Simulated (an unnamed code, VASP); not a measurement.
The cost of calculations on Ge

The system is a crystal of composition Ge. A run at the B3LYP level (1 atom, 6×6×6 k mesh) finished in 14 s in the unnamed code, on one NVIDIA H100 GPU and 2 threads of an AMD EPYC 7R13 (Zen 3).

Cell: 1 atom, space group I4/mmm, edges of 2.947 Å, angles of 113.8°, 113.8° and 101.1°, 19.38 Å³ per atom. Single points with forces and stress, computed with the unnamed code. Settings: no spin polarisation.

Method   Basis        k mesh    Gap (eV)  Pressure (GPa)  Wall time  Hardware                                            Notes
PBE      PAW, 420 eV  12×12×12  none      0.6             1.4 s      1 thread, Intel Xeon at 2.3 GHz
r²SCAN   PAW, 500 eV  12×12×12  none      −1.4            3.7 s      2 threads, Arm Neoverse V2                          also bands on a path and band characters
HF       PAW, 420 eV  6×6×6     none      5.9             10 s       1 × NVIDIA H100 + 2 threads, AMD EPYC 7R13 (Zen 3)
B3LYP    PAW, 420 eV  6×6×6     none      4.1             14 s       1 × NVIDIA H100 + 2 threads, AMD EPYC 7R13 (Zen 3)
PBE0     PAW, 420 eV  6×6×6     none      −1.6            13 s       1 × NVIDIA H100 + 2 threads, AMD EPYC 7R13 (Zen 3)
PBEsol0  PAW, 420 eV  6×6×6     none      −3.8            17 s       1 × NVIDIA H100 + 2 threads, AMD EPYC 7R13 (Zen 3)

No ratio to PBE is drawn for the higher levels, since the runs differ in hardware and settings.

The cell is the same as above. Single points, computed with VASP 6.6.1. Settings: plane waves to 520 eV with PAW (Ge_d); no spin polarisation.

Method  k mesh    Gap (eV)  Pressure (GPa)  Hardware                                               Notes
PBEsol  12×12×12  none      −2.8            1 MPI rank, Intel Xeon Platinum 8259CL (Cascade Lake)  also fields on a grid
r²SCAN  12×12×12  none      −1.5            1 MPI rank, Intel Xeon Platinum 8259CL (Cascade Lake)  also fields on a grid
HF      6×6×6     none      5.9             1 MPI rank, AMD EPYC 7R13 (Zen 3)
B3LYP   6×6×6     none      4.0             1 MPI rank, Intel Xeon Platinum 8259CL (Cascade Lake)

The starting cell is the same as above. Relaxations of cell and atoms, computed with the unnamed code. Settings: plane waves to 420 eV with PAW; no spin polarisation.

Method  k mesh    Relaxed volume (Å³/atom)  Gap (eV)  Wall time  Hardware
PBE     12×12×12  19.53                     none      7.4 s      2 threads, Arm Neoverse V2
B3LYP   6×6×6     20.26                     none      45 s       1 × NVIDIA H100 + 2 threads, AMD EPYC 7R13 (Zen 3)

No ratio is drawn from the two times, since the runs differ in hardware and settings.

Starting cell: 2 atoms, space group I4_1/amd, edges of 4.009 Å, angles of 97.5°, 97.5° and 137.8°, 20.20 Å³ per atom. Relaxations of cell and atoms, run with VASP 6.6.1. Settings: a 12×12×9 k mesh; no spin polarisation; symmetry off.

Method  Basis               Relaxed volume (Å³/atom)  Gap (eV)  Hardware
PBE     PAW (Ge_d), 500 eV  19.32                     none      1 MPI rank, Intel Xeon
r²SCAN  PAW (Ge_d), 550 eV  18.64                     none      1 MPI rank, AMD EPYC (Zen 5)

Each step of the r²SCAN (VASP, relaxation) run was launched with:
    mpirun -np 1 vasp_std > vasp.out

Each time is the wall time of a single run on a shared host, where other jobs can slow it. Other jobs may have used the GPU too. The unnamed code was a development build of December 2026, and later builds may differ in speed. The 6×6×6 mesh is coarse, and a denser one would cost more. Results belong to these settings; their convergence is not shown here.
